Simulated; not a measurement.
# How long does r²SCAN take for CaNiGe?

The system is a crystal of composition CaNiGe. A relaxation of cell and atoms at the r²SCAN level (6 atoms, 10×10×6 k mesh) took 10 min, on 1 thread of an Arm Neoverse N1.

Starting cell: 6 atoms, space group P4/nmm, edges of 4.154, 4.154 and 6.638 Å, angles of 90°, 19.09 Å³ per atom. Relaxations of cell and atoms, computed with an electronic-structure code. Settings: a 10×10×6 k mesh; no spin polarisation.

| Method | Basis | Relaxed volume (Å³/atom) | Gap (eV) | Wall time | Hardware |
| --- | --- | --- | --- | --- | --- |
| PBE | PAW, 420 eV | 19.53 | none | 2.7 min | 1 thread, Intel Xeon Platinum 8488C (Sapphire Rapids) |
| r²SCAN | PAW, 500 eV | 19.07 | none | 10 min | 1 thread, Arm Neoverse N1 |

No cost ratio is given, since the runs differ in hardware and settings.

The r²SCAN run was launched with `dft run input.yaml --threads 1 --pin off --max-ram 2560MiB --backend cpu --events-out ev --progress --plain --runs-dir out`.

Each time is the wall time of a single run on a shared host, where other jobs can slow it. The program was a development build of December 2026, and later builds may differ in speed. Results belong to these settings; their convergence is not shown here.
